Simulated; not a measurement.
# The cost of calculations on CH4BISi

CH4BISi (SMILES BC=[SiH]I) has 8 atoms, and is taken here as neutral and with spin multiplicity 1. A run at the CCSD(T)/def2-SVP level (92 basis functions) took 20 s, on 1 thread of an Intel Xeon at 2.5 GHz (Skylake/Cascade Lake). Every run below took under a minute.

Neighbour distances include: Si–I 2.43 Å, Si–C 1.72 Å, B–C 1.51 Å, Si–H 1.48 Å. Single points, run with an electronic-structure code. Settings: core potential. Each run used 1 thread of an Intel Xeon at 2.5 GHz (Skylake/Cascade Lake).

| Method | Basis | Energy (hartree) | Correlation energy (hartree) | Wall time | Notes |
| --- | --- | --- | --- | --- | --- |
| MP2 | def2-TZVPP (210 functions) | −651.37010 | −0.87774 | 18 s | 11 frozen orbitals |
| CCSD(T) | def2-SVP (92 functions) | −650.79640 | −0.48901 | 20 s | 11 frozen orbitals |

No ratio is drawn from the two times, since the runs differ in settings.

Another geometry was used too. Neighbour distances include: Si–I 2.46 Å, Si–C 1.77 Å, B–C 1.51 Å, Si–H 1.45 Å. Single point, computed with an electronic-structure code. Settings: def2-SVP (92 functions); no search from other starts; core potential. r²SCAN-D4 took 4.8 s on 1 thread of an Intel Xeon at 2.5 GHz (Skylake/Cascade Lake). Result: energy −652.43409 hartree.

The CCSD(T)/def2-SVP run was launched with `dft run input.yaml --threads 1 --pin off --max-ram 2610MiB --events-out events.jsonl --progress --plain --runs-dir runs`.

Each time is the wall time of a single run on a shared host, where other jobs can slow it. The program was a development build of December 2026, and later builds may differ in speed. Unless noted, its times include a search for a lower state from other starts. Results belong to these settings; their convergence is not shown here.
